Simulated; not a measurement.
# How long does r²SCAN take for Nb2PdSe5?

The system is a crystal of composition Nb2PdSe5. A run at the r²SCAN level (8 atoms, 8×8×8 k mesh) took 2.3 min, on 1 thread of an Intel Xeon Platinum 8375C (Ice Lake).

Starting cell: 8 atoms, space group Immm, edges of 6.860 Å, angles of 139.1°, 116.2° and 78.7°, 23.06 Å³ per atom. Relaxation of cell and atoms, computed with an electronic-structure code. Settings: plane waves to 420 eV with PAW; an 8×8×8 k mesh; no spin polarisation. PBE took 11 min on 1 thread of an Intel Xeon Platinum 8375C (Ice Lake). Result: relaxed volume 24.93 Å³/atom, no gap.

Another cell: 8 atoms, space group Immm, edges of 7.201 Å, angles of 141.6°, 118.4° and 75°, 24.93 Å³ per atom. Single point with forces and stress, run with an electronic-structure code. Settings: plane waves to 500 eV with PAW; an 8×8×8 k mesh; no spin polarisation. r²SCAN took 2.3 min on 1 thread of an Intel Xeon Platinum 8375C (Ice Lake). Result: no gap, pressure −1.2 GPa, largest force 0.357 eV/Å.

The r²SCAN run was launched with `dft run input.yaml --threads 1 --pin off --max-ram 2560MiB --backend cpu --events-out ev --progress --plain --runs-dir out`.

Times are wall-clock times, each measured once on a shared host, where other jobs can slow it. The times of the program are those of a development build of December 2026. Results belong to these settings; their convergence is not shown here.
